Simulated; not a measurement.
# BSi3NH10: results and run times by method

BSi3NH10 (SMILES [NH2+]=[Si]([SiH3])[BH2-][SiH3]) has 15 atoms, and is taken here as neutral and with spin multiplicity 1. A run at the CCSD(T)/def2-SVP level (132 basis functions) finished in 26 s, on 2 threads of an Intel Xeon at 2.5 GHz (Skylake/Cascade Lake). Every run below took under a minute.

Neighbour distances include: Si–Si 2.36 Å, Si–N 1.70 Å, B–Si 1.91 to 2.06 Å, Si–H 1.49 to 1.51 Å. Single points, run with an electronic-structure code. Each run used 2 threads of an Intel Xeon at 2.5 GHz (Skylake/Cascade Lake).
- MP2 (def2-TZVPP, 328 functions; 17 frozen orbitals): 24 s; energy −952.51318 hartree, correlation energy −0.71939 hartree
- CCSD(T) (def2-SVP, 132 functions; 17 frozen orbitals): 26 s; energy −952.07169 hartree, correlation energy −0.68237 hartree

No cost ratio is given, since the runs differ in settings.

The CCSD(T)/def2-SVP run was launched with `dft run input.yaml --threads 2 --pin off --max-ram 5220MiB --events-out events.jsonl --progress --plain --runs-dir runs`.

Each time is the wall time of a single run on a host shared with other jobs, which makes it rough. The times of the program are those of a development build of December 2026. Unless noted, its times include a search for a lower state from other starts. The results hold for the settings shown, and need not be converged.
